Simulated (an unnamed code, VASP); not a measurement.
How long does r²SCAN take for Cu4SeO?

The system is a crystal of composition Cu4SeO. A relaxation of cell and atoms at the r²SCAN+U level (12 atoms, 6×6×6 k mesh) needed 61 s in the unnamed code, on 2 threads of an AMD EPYC 9R45 (Zen 5).

Starting cell: 12 atoms, space group Fd-3m, edges of 6.702 Å, angles of 60°, 17.74 Å³ per atom. Relaxation of cell and atoms, run with the unnamed code. Settings: plane waves to 500 eV with PAW; a 6×6×6 k mesh; no spin polarisation. r²SCAN+U (U = 4 eV on Cu) took 61 s on 2 threads of an AMD EPYC 9R45 (Zen 5). Result: relaxed volume 19.07 Å³/atom, gap 1.30 eV.

Starting cell: 12 atoms, space group Fd-3m, edges of 6.790 Å, angles of 60°, 18.45 Å³ per atom. Relaxation of cell and atoms, computed with VASP 6.6.1. Settings: plane waves to 600 eV with PAW (Cu, O, Se); a 6×6×6 k mesh; no spin polarisation; PBE+U (U = 4 eV on Cu) with 4 MPI ranks on an Intel Xeon Platinum 8488C (Sapphire Rapids). Result: relaxed volume 19.55 Å³/atom, gap 0.81 eV.

The r²SCAN+U run was launched with:
    dft run input.yaml --threads 2 --pin off --max-ram 5120MiB --backend cpu --events-out ev --progress --plain --runs-dir out

Times are wall-clock times, each measured once on a host shared with other jobs, which makes it rough. The times of the unnamed code are those of a development build of December 2026. Gaps are read on the k mesh, which can miss the band edges. The results hold for the settings shown, and need not be converged.
